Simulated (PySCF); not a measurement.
# Timings for C6H11F: WP04 and CAM-B3LYP

C6H11F (SMILES CCC(C)C=CF) has 18 atoms, and is taken here as neutral and with spin multiplicity 1. A run at the CAM-B3LYP/def2-TZVP level (283 basis functions) took 29 s in PySCF, on 1 thread of an Arm Neoverse V2. Every run below took under a minute.

Neighbour distances: C–F 1.34 Å, C–C 1.33 to 1.54 Å, C–H 1.09 to 1.11 Å. NMR calculation, computed with PySCF 2.14.0 (with in-house routines). Settings: pcSseg-1 (174 functions); density fitting; continuum solvent, chloroform. WP04 took 23 s on 1 thread of an Arm Neoverse V2. Result: mean C shielding 107.1 ppm, mean H shielding 29.51 ppm, HOMO–LUMO gap 6.71 eV.

The geometry is the same as above. Single point, run with PySCF 2.14.0 (with in-house routines). Settings: def2-TZVP (283 functions); density fitting; continuum solvent, chloroform. CAM-B3LYP took 29 s on 1 thread of an Arm Neoverse V2. Result: energy −335.04786 hartree, HOMO–LUMO gap 10.13 eV, dipole 1.68 D.

Times are wall-clock times, each measured once on a host shared with other jobs, which makes it rough. Results belong to these settings; their convergence is not shown here.
